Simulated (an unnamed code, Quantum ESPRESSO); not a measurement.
# What B3LYP5 cost for YReS4

The system is a crystal of composition YReS4. A run at the B3LYP5 level (6 atoms, 3×3×3 k mesh) finished in 2.2 min in the unnamed code, on 2 threads of an Arm Neoverse V1.

Cell: 6 atoms, space group Fmmm, edges of 7.205, 6.118 and 5.804 Å, angles of 74.3°, 54.8° and 50.9°, 26.75 Å³ per atom. Single point with forces, stress and fields on a grid, computed with the unnamed code. Settings: plane waves to 420 eV with PAW; a 3×3×3 k mesh; no spin polarisation. B3LYP5 took 2.2 min on 2 threads of an Arm Neoverse V1. Result: no gap, pressure −9.4 GPa, largest force 1.739 eV/Å.

The forces show that the atoms are well away from equilibrium.

The cell is the same as above. Single point with forces and stress, computed with Quantum ESPRESSO 7.5. Settings: plane waves to 748 eV with SSSP 1.3 efficiency PBE; a 6×6×6 k mesh; no spin polarisation. Result: no gap, pressure −11.2 GPa, largest force 1.475 eV/Å.

The forces show that the atoms are well away from equilibrium.

The B3LYP5 run was launched with `dft run input.yaml --threads 2 --pin off --max-ram 5120MiB --backend cpu --events-out ev --progress --plain --runs-dir out`.

Each time is the wall time of a single run on a host shared with other jobs, which makes it rough. The unnamed code was a development build of December 2026, and later builds may differ in speed. Results belong to these settings; their convergence is not shown here.
